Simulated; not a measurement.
# How long does r²SCAN take for Pt10?

The system is a slab of composition Pt10. A run at the r²SCAN level (10 atoms, 8×14×1 k mesh) finished in 2.3 min, on 4 threads of an Arm Neoverse V2. Every run below took under five minutes.

Cell: 10 atoms, edges of 4.801, 2.772 and 25.637 Å, angles of 90°, 90° and 73.2°. Single points, run with an electronic-structure code. Settings: an 8×14×1 k mesh; no spin polarisation. Each run used 4 threads of an Arm Neoverse V2.

| Method | Basis | Gap (eV) | Wall time | Notes |
| --- | --- | --- | --- | --- |
| LDA | PAW, 420 eV | none | 41 s |  |
| r²SCAN | PAW, 500 eV | none | 2.3 min | also fields on a grid |

No cost ratio is given, since the runs differ in settings.

The r²SCAN run was launched with `dft run input.yaml --threads 4 --pin off --max-ram 11264MiB --backend cpu --events-out ev --progress --plain --runs-dir out`.

Times are wall-clock times, each measured once on a host shared with other jobs, which makes it rough. The times of the program are those of a development build of December 2026. The results hold for the settings shown, and need not be converged.
